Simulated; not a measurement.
What PBE and r²SCAN cost for VGe2

The system is a crystal of composition VGe2. A relaxation of cell and atoms at the r²SCAN level (3 atoms, 6×6×6 k mesh) needed 92 s, on 1 thread of an Arm Neoverse N1.

Starting cell: 3 atoms, space group Fm-3m, edges of 3.930 Å, angles of 60°, 14.30 Å³ per atom. Relaxations of cell and atoms, run with an electronic-structure code. Further output: populations. Settings: a 6×6×6 k mesh; spin-polarised.

Method  Basis        Relaxed volume (Å³/atom)  Gap (eV)  Net moment (μB)  Wall time  Hardware
PBE     PAW, 420 eV  18.49                     none      2.43             17 s       1 thread, Arm Neoverse V2
r²SCAN  PAW, 500 eV  18.19                     none      2.63             92 s       1 thread, Arm Neoverse N1

No cost ratio is given, since the runs differ in hardware and settings.

The r²SCAN run was launched with:
    dft run input.yaml --threads 1 --pin off --max-ram 3072MiB --backend cpu --events-out ev --progress --plain --runs-dir out

Times are wall-clock times, each measured once on a host shared with other jobs, which makes it rough. The times of the program are those of a development build of December 2026. Some runs may not have reached the lowest state. Results belong to these settings; their convergence is not shown here.
